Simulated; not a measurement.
How long does CCSD(T) take for C3H7BFN?

C3H7BFN (SMILES NBC=CCF) has 13 atoms, and is taken here as neutral and with spin multiplicity 1. A run at the CCSD(T)/def2-SVP level (119 basis functions) took 16 s, on 2 threads of an Intel Xeon at 2.7 GHz.

Neighbour distances include: C–F 1.38 Å, C–C 1.35 to 1.49 Å, B–N 1.40 Å, B–C 1.55 Å. Single points, computed with an electronic-structure code. Each one ran with 2 threads of an Intel Xeon at 2.7 GHz.

Method   Basis                       Energy (hartree)  Correlation energy (hartree)  Wall time  Notes
MP2      def2-TZVPP (284 functions)  −297.44891        −1.04964                      9.3 s      6 frozen orbitals
CCSD(T)  def2-SVP (119 functions)    −296.97273        −0.91979                      16 s       6 frozen orbitals

No ratio is drawn from the two times, since the runs differ in settings.

Another geometry was used too. Neighbour distances include: C–F 1.38 Å, C–C 1.33 to 1.50 Å, B–N 1.38 Å, B–C 1.56 Å. Single point, computed with an electronic-structure code. Settings: def2-SVP (119 functions); no search from other starts. r²SCAN-D4 took 2.1 s on 2 threads of an Intel Xeon at 2.7 GHz. Result: energy −297.60237 hartree.

The CCSD(T)/def2-SVP run was launched with:
    dft run input.yaml --threads 2 --pin off --max-ram 4350MiB --events-out events.jsonl --progress --plain --runs-dir runs

Each time is the wall time of a single run on a shared host, where other jobs can slow it. The times of the program are those of a development build of December 2026. Unless noted, its times include a search for a lower state from other starts. Results belong to these settings; their convergence is not shown here.
